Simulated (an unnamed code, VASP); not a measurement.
# What G₀W₀@PBE cost for TiO2

The system is a sheet of composition TiO2. A run at the G₀W₀@PBE level (3 atoms, 6×6×1 k mesh) took 80 s in VASP, with 4 MPI ranks on an AMD EPYC 7R43 (Zen 3).

Cell: 3 atoms, edges of 2.995, 2.995 and 7.935 Å, angles of 90°, 90° and 60°. Single point, computed with VASP 6.6.1. Settings: plane waves to 500 eV with PAW (O_GW, Ti_sv_GW); a 6×6×1 k mesh; no spin polarisation. G₀W₀@PBE (72 bands; screening to 80 eV; PRECFOCK = Fast) took 80 s with 4 MPI ranks on an AMD EPYC 7R43 (Zen 3). Result: gap 5.14 eV.

The 5.14 eV of G₀W₀@PBE is a quasiparticle gap; its starting point has 2.70 eV. Of the 80 s for G₀W₀@PBE, the GW step itself took 38 s.

Another structure of this composition, at the start: 3 atoms, edges of 3.525, 3.525 and 32.936 Å, angles of 90°. Relaxation of the atoms and part of the cell, run with the unnamed code. Further output: populations. Settings: plane waves to 420 eV with PAW; a 14×14×1 k mesh; spin-polarised; PBE. Result: no gap, net moment 0.28 μB.

Each step of the G₀W₀@PBE run was launched with `mpirun -np 4 vasp_std > vasp.out`.

Times are wall-clock times, each measured once on a shared host, where other jobs can slow it. Gaps are read on the k mesh, which can miss the band edges. The 6×6×1 mesh is coarse, and a denser one would cost more. The results hold for the settings shown, and need not be converged.
